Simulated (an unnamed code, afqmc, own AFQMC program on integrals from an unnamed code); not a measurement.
# BGeH3 at 14 levels of theory: results, times and hardware

BGeH3 has 5 atoms, and is taken here as neutral and with spin multiplicity 3, which need not be its ground state. A run at the CCSDT(Q)/cc-pVTZ level (115 basis functions) finished in 43 s in the unnamed code, on one NVIDIA H100 GPU and 2 threads of an AMD EPYC 7R13 (Zen 3).

Neighbour distances: B–Ge 2.04 Å, Ge–H 1.54 Å. Single points, run with the unnamed code. Settings: unrestricted.

| Method | Basis | Energy (hartree) | Correlation energy (hartree) | Wall time | Hardware | Notes |
| --- | --- | --- | --- | --- | --- | --- |
| BLYP | cc-pVTZ (115 functions) | −2103.54632 | – | 26 s | 1 × NVIDIA H100 + 2 threads, AMD EPYC 7R13 (Zen 3) |  |
| PBE | cc-pVTZ (115 functions) | −2103.14315 | – | 17 s | 1 × NVIDIA H100 + 2 threads, AMD EPYC 7R13 (Zen 3) |  |
| r²SCAN | cc-pVTZ (115 functions) | −2103.48864 | – | 26 s | 1 × NVIDIA H100 + 2 threads, AMD EPYC 7R13 (Zen 3) |  |
| HF | cc-pVTZ (115 functions) | −2101.69605 | – | 8.0 s | 1 thread, AMD EPYC 7R13 (Zen 3) |  |
| B3LYP | cc-pVTZ (115 functions) | −2103.56452 | – | 19 s | 1 × NVIDIA H100 + 2 threads, AMD EPYC 7R13 (Zen 3) |  |
| PBE0 | cc-pVTZ (115 functions) | −2103.21002 | – | 22 s | 1 × NVIDIA H100 + 2 threads, AMD EPYC 7R13 (Zen 3) |  |
| ωB97M-V | cc-pVTZ (115 functions) | −2103.36548 | – | 22 s | 1 × NVIDIA H100 + 2 threads, AMD EPYC 7R13 (Zen 3) |  |
| B2PLYP | cc-pVTZ (115 functions) | −2103.06425 | – | 24 s | 1 × NVIDIA H100 + 2 threads, AMD EPYC 7R13 (Zen 3) | 15 frozen orbitals |
| MP2 | def2-SVP (61 functions) | −2101.63628 | −0.27062 | 3.6 s | 1 thread, Arm Neoverse V1 | 10 frozen orbitals; also forces |
| RPA@PBE | cc-pVTZ (115 functions) | −2102.03942 | −0.38015 | 35 s | 1 × NVIDIA H100 + 2 threads, AMD EPYC 7R13 (Zen 3) | 15 frozen orbitals |
| CCSD(T) | cc-pVTZ (115 functions) | −2101.90556 | −0.20949 | 14 s | 1 × NVIDIA H100 + 2 threads, AMD EPYC 7R13 (Zen 3) | 15 frozen orbitals |
| CCSDT(Q) | cc-pVTZ (115 functions) | −2101.90713 | −0.21105 | 43 s | 1 × NVIDIA H100 + 2 threads, AMD EPYC 7R13 (Zen 3) | 15 frozen orbitals |

No ratio to PBE/cc-pVTZ is drawn for the higher levels, because of different hardware or settings or searches for a lower state. CCSDT(Q)/cc-pVTZ lies 1.57 millihartree below CCSD(T)/cc-pVTZ. A busy host probably lengthened several of these runs.

The geometry is the same as above. Single point, computed with afqmc (an in-house AFQMC program). Settings: cc-pVDZ (56 functions); unrestricted; 10 correlated electrons; integrals made beforehand. AFQMC/HF (phaseless, with the HF trial state; statistical error 1.24 millihartree) result: energy −2101.79454 hartree.

Another geometry was used too. Neighbour distances: B–Ge 2.05 Å, Ge–H 1.47 to 1.59 Å. The geometry need not be a minimum. Single points, computed with the unnamed code. Settings: cc-pVDZ (56 functions). Each run used 1 thread of an Arm Neoverse V1.

| Method | Energy (hartree) | Wall time | Notes |
| --- | --- | --- | --- |
| PBE | −2103.06374 | 5.0 s | unrestricted |
| SC-NEVPT2(2,4) | −2101.74904 | 4.8 s | frozen core; restricted open-shell |

No cost ratio is given, since the runs differ in settings.

The CCSDT(Q)/cc-pVTZ run was launched with `dft run in.yaml --threads 2 --pin off --events-out ev --progress --plain --max-ram 24576MiB --backend cuda --devices 0, --max-vram 18GiB`.

Each time is the wall time of a single run on a host shared with other jobs, which makes it rough. Other jobs may have used the GPU too. The times of the unnamed code are those of a development build of December 2026. Unless noted, its times include a search for a lower state from other starts. Results belong to these settings; their convergence is not shown here.
